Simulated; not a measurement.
# KRhS2: results and run times by method

The system is a crystal of composition KRhS2. A run at the r²SCAN level (8 atoms, 12×12×2 k mesh) took 24 s, on 1 thread of an Intel Xeon Platinum 8488C (Sapphire Rapids).

Cell: 8 atoms, space group P6_3/mmc, edges of 3.714, 3.714 and 13.618 Å, angles of 90°, 90° and 120°, 20.34 Å³ per atom. Single points with forces and stress, computed with an electronic-structure code. Settings: no spin polarisation. Each one ran with 1 thread of an Intel Xeon Platinum 8488C (Sapphire Rapids).
- PBE (plane waves to 420 eV with PAW; 6×6×1 mesh): 3.3 s; gap 1.24 eV, pressure 0.0 GPa, largest force 0.007 eV/Å
- r²SCAN (plane waves to 500 eV with PAW; 12×12×2 mesh): 24 s; gap 1.24 eV, pressure −1.2 GPa, largest force 0.123 eV/Å

No ratio is drawn from the two times, since the runs differ in settings.

The r²SCAN run was launched with `dft run input.yaml --threads 1 --pin off --max-ram 2560MiB --backend cpu --events-out ev --progress --plain --runs-dir out`.

Each time is the wall time of a single run on a host shared with other jobs, which makes it rough. The times of the program are those of a development build of December 2026. Gaps are read on the k mesh, which can miss the band edges. The results hold for the settings shown, and need not be converged.
